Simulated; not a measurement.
# What PBE and CCSD(T) cost for AlSiH4F

AlSiH4F has 7 atoms, and is taken here as neutral and with spin multiplicity 1. A run at the CCSD(T)/def2-TZVPP level (171 basis functions) took 26 s, on 2 threads of an Arm Neoverse V2. Every run below took under a minute.

Neighbour distances: Al–Si 2.46 Å, Si–H 1.53 Å, Al–H 1.60 Å, F–H 0.93 Å. No bond of normal length joins HF and AlSiH3, which come within 2.30 Å. Single points, run with an electronic-structure code. Settings: def2-TZVPP (171 functions). Each run used 2 threads of an Arm Neoverse V2.

| Method | Energy (hartree) | Correlation energy (hartree) | HOMO–LUMO gap (eV) | Wall time | Notes |
| --- | --- | --- | --- | --- | --- |
| PBE-D4 | −633.75985 | – | – | 1.8 s |  |
| r²SCAN-D4 | −634.04051 | – | – | 3.7 s |  |
| B3LYP-D4 | −634.20081 | – | – | 2.4 s |  |
| PBE0-D4 | −633.80927 | – | 3.65 | 2.3 s |  |
| ωB97M-V | −634.06827 | – | – | 8.5 s |  |
| CCSD(T) | −633.10697 | −0.51577 | – | 26 s | 11 frozen orbitals |

At the same numerical settings on the same kind of machine, r²SCAN-D4 took about 2.1 times as long as PBE-D4, ωB97M-V about 4.8 times and CCSD(T) about 15 times.

The CCSD(T) run was launched with `dft run in.yaml --threads 2 --pin off --events-out ev --progress --plain --max-ram 4352MiB`.

Each time is the wall time of a single run on a host shared with other jobs, which makes it rough. The program was a development build of December 2026, and later builds may differ in speed. Unless noted, its times include a search for a lower state from other starts. Results belong to these settings; their convergence is not shown here.
